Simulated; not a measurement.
# What r²SCAN and CCSD(T) cost for CH6GeN

CH6GeN (SMILES [CH3][GeH]=[NH2+]) has 9 atoms, and is taken here with a charge of +1 and with spin multiplicity 1. A run at the CCSD(T)/def2-TZVP level (146 basis functions) needed 26 s, on 2 threads of an Arm Neoverse V1.

Neighbour distances include: Ge–N 1.75 Å, Ge–C 1.92 Å, Ge–H 1.53 Å, N–H 1.02 Å. Single points, run with an electronic-structure code. Hardware for each run: 2 threads of an Arm Neoverse V1.
- PBE0 (def2-TZVPD, 182 functions; also forces): 4.5 s; energy −2172.87864 hartree, HOMO–LUMO gap 6.75 eV
- CCSD(T) (def2-TZVP, 146 functions; 11 frozen orbitals): 26 s; energy −2171.64704 hartree, correlation energy −0.66190 hartree

No cost ratio is given, since the runs differ in settings.

Another geometry was used too. Neighbour distances include: Ge–N 1.74 Å, Ge–C 1.96 Å, Ge–H 1.51 Å, N–H 1.01 to 1.02 Å. Single point, computed with an electronic-structure code. Settings: def2-SVP (90 functions); no search from other starts. r²SCAN-D4 took 1.6 s on 2 threads of an Arm Neoverse V1. Result: energy −2172.81686 hartree.

The CCSD(T)/def2-TZVP run was launched with `dft run input.yaml --threads 2 --pin off --max-ram 4350MiB --events-out events.jsonl --progress --plain --runs-dir runs`.

Times are wall-clock times, each measured once on a host shared with other jobs, which makes it rough. The times of the program are those of a development build of December 2026. Unless noted, its times include a search for a lower state from other starts. The results hold for the settings shown, and need not be converged.
